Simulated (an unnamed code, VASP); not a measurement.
# How long does HSE06 take for B4SbP3?

The system is a crystal of composition B4SbP3. A run at the HSE06 level (8 atoms, 4×2×4 k mesh) finished in 3.7 min in the unnamed code, on 4 threads of an AMD EPYC (Zen 3).

Cell: 8 atoms, space group Pmm2, edges of 3.325, 6.668 and 4.720 Å, angles of 90°, 13.08 Å³ per atom. Single points with forces, stress and bands on a path, run with the unnamed code. Settings: no spin polarisation. Each one ran with 4 threads of an AMD EPYC (Zen 3).

| Method | Basis | k mesh | Gap (eV) | Pressure (GPa) | Largest force (eV/Å) | Wall time | Notes |
| --- | --- | --- | --- | --- | --- | --- | --- |
| PBE | PAW, 420 eV | 8×4×6 | 0.56 | 1.3 | 0.124 | 23 s | also fields on a grid |
| r²SCAN | PAW, 500 eV | 8×4×6 | 0.69 | 0.0 | 0.001 | 26 s |  |
| HSE06 | PAW, 420 eV | 4×2×4 | 1.24 | −1.3 | 0.082 | 3.7 min |  |
| PBE0 | PAW, 420 eV | 4×2×4 | 1.94 | −1.4 | 0.089 | 4.6 min |  |

No ratio to PBE is drawn for r²SCAN, HSE06 or PBE0, since the runs differ in settings.

Starting cell: 8 atoms, space group Pmm2, edges of 3.335, 6.688 and 4.733 Å, angles of 90°, 13.20 Å³ per atom. Relaxation of cell and atoms, run with VASP 6.6.1. Settings: plane waves to 550 eV with PAW (B, P, Sb); an 8×4×6 k mesh; no spin polarisation; r²SCAN with 1 MPI rank on an AMD EPYC (Zen 5). Result: relaxed volume 13.07 Å³/atom, gap 0.68 eV.

r²SCAN includes a first relaxation with PBE.

The HSE06 run was launched with `dft run input.yaml --threads 4 --pin off --max-ram 6451MiB --backend cpu --events-out ev --progress --plain --runs-dir out`.

Times are wall-clock times, each measured once on a host shared with other jobs, which makes it rough. The times of the unnamed code are those of a development build of December 2026. Gaps are read on the k mesh, which can miss the band edges. The results hold for the settings shown, and need not be converged.
